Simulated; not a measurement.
# InSiNH8O3 at 2 levels of theory: results, times and hardware

InSiNH8O3 has 14 atoms, and is taken here as neutral and with spin multiplicity 1. A run at the r²SCAN-D4/def2-SVP level (140 basis functions) took 4.5 s, on 2 threads of an Arm Neoverse V1. Every run below took under ten seconds.

Neighbour distances include: In–Si 3.16 Å, In–O 2.03 to 2.22 Å, Si–O 1.55 to 1.60 Å, Si–N 1.94 Å. Single points, run with an electronic-structure code. Hardware for each run: 2 threads of an Arm Neoverse V1.
- r²SCAN-D4 (def2-SVP, 140 functions; no search from other starts; core potential): 4.5 s; energy −764.57111 hartree, HOMO–LUMO gap 5.29 eV
- HF (STO-3G, 64 functions): 0.87 s; energy −6248.43136 hartree

No cost ratio is given, since the runs differ in settings.

The r²SCAN-D4/def2-SVP run was launched with `dft run input.yaml --threads 2 --pin off --max-ram 6090MiB --events-out events.jsonl --progress --plain --runs-dir runs`.

Times are wall-clock times, each measured once on a shared host, where other jobs can slow it. The program was a development build of December 2026, and later builds may differ in speed. Unless noted, its times include a search for a lower state from other starts. Results belong to these settings; their convergence is not shown here.
